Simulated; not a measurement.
# Sr3B2N4: results and run times by method

The system is a periodic cell of composition Sr3B2N4. A relaxation of cell and atoms at the r²SCAN level (27 atoms, 4×4×4 k mesh) needed 9.8 min, on 1 thread of an Arm Neoverse V1. Every run below took under ten minutes.

Starting cell: 27 atoms, space group Pm-3m, edges of 7.678 Å, angles of 90°, 16.76 Å³ per atom. Relaxations of cell and atoms, run with an electronic-structure code. Settings: a 4×4×4 k mesh; no spin polarisation. Each run used 1 thread of an Arm Neoverse V1.

| Method | Basis | Relaxed volume (Å³/atom) | Gap (eV) | Wall time |
| --- | --- | --- | --- | --- |
| PBE-D3(BJ) | PAW, 420 eV | 16.33 | 2.01 | 5.4 min |
| r²SCAN | PAW, 500 eV | 16.49 | 2.42 | 9.8 min |

No ratio is drawn from the two times, since the runs differ in settings.

The r²SCAN run was launched with `dft run input.yaml --threads 1 --pin off --max-ram 2560MiB --backend cpu --events-out ev --progress --plain --runs-dir out`.

Each time is the wall time of a single run on a host shared with other jobs, which makes it rough. The program was a development build of December 2026, and later builds may differ in speed. Gaps are read on the k mesh, which can miss the band edges. Results belong to these settings; their convergence is not shown here.
